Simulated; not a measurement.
# What PBE and RPA@PBE cost for Sr4Te5

Sr4Te5 has 9 atoms, and is taken here with a charge of −1 and with spin multiplicity 2. A run at the RPA@PBE/def2-SVPD level (279 basis functions) needed 98 s, on 4 threads of an Arm Neoverse V1, building on an earlier run. Every run below took under five minutes.

Neighbour distances: Te–Te 3.42 Å, Sr–Te 3.08 to 3.32 Å, Sr–Sr 3.72 to 4.21 Å. Single points, run with an electronic-structure code. Settings: unrestricted; no search from other starts; core potential; started from an earlier run. Hardware for each run: 4 threads of an Arm Neoverse V1.

| Method | Basis | Energy (hartree) | Correlation energy (hartree) | Wall time | Notes |
| --- | --- | --- | --- | --- | --- |
| PBE-D4 | def2-SVPD (279 functions) | −1463.56514 | – | 30 s |  |
| r²SCAN-D4 | def2-SVP (222 functions) | −1464.18431 | – | 54 s |  |
| PBE0-D4 | def2-SVPD (279 functions) | −1463.65106 | – | 52 s |  |
| MP2 | def2-SVPD (279 functions) | −1458.08706 | −1.02333 | 66 s | 20 frozen orbitals |
| RPA@PBE | def2-SVPD (279 functions) | −1458.54572 | −1.58168 | 98 s | 20 frozen orbitals |

No ratio to PBE-D4/def2-SVPD is drawn for the higher levels, because of different settings or a start from an earlier run.

The RPA@PBE/def2-SVPD run was launched with `dft run in.yaml --threads 4 --pin off --events-out ev --progress --plain --max-ram 6963MiB`.

Each time is the wall time of a single run on a host shared with other jobs, which makes it rough. The times of the program are those of a development build of December 2026. The results hold for the settings shown, and need not be converged.
